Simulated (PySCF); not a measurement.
What M06-L and PBE0 cost for C2H2RaS4

C2H2RaS4 has 9 atoms, and is taken here as neutral and with spin multiplicity 1. A run at the PBE0 level (150 basis functions) finished in 6.4 s in PySCF, on 4 threads of an Arm Neoverse V2, building on an earlier run. Every run below took under ten seconds.

Neighbour distances: Ra–S 3.19 Å, Ra–C 3.48 Å, C–S 1.70 Å, C–H 1.10 Å. Single points with forces, computed with PySCF 2.14.0. Settings: Ra CRENBL with ECP78, S def2-SVP, C def2-SVP, H def2-SVP (150 functions); density fitting; started from an earlier run. Each one ran with 4 threads of an Arm Neoverse V2.

Method     Energy (hartree)  HOMO–LUMO gap (eV)  Wall time
M06-L      −1693.84269       2.91                7.7 s
TPSS       −1693.97457       2.83                7.8 s
CAM-B3LYP  −1693.79720       6.88                8.5 s
PBE0       −1693.20707       4.58                6.4 s

No ratio to M06-L is drawn for CAM-B3LYP or PBE0, because of a start from an earlier run.

The PBE0 run was launched with:
    OMP_NUM_THREADS=4 python run.py

Each time is the wall time of a single run on a shared host, where other jobs can slow it. The results hold for the settings shown, and need not be converged.
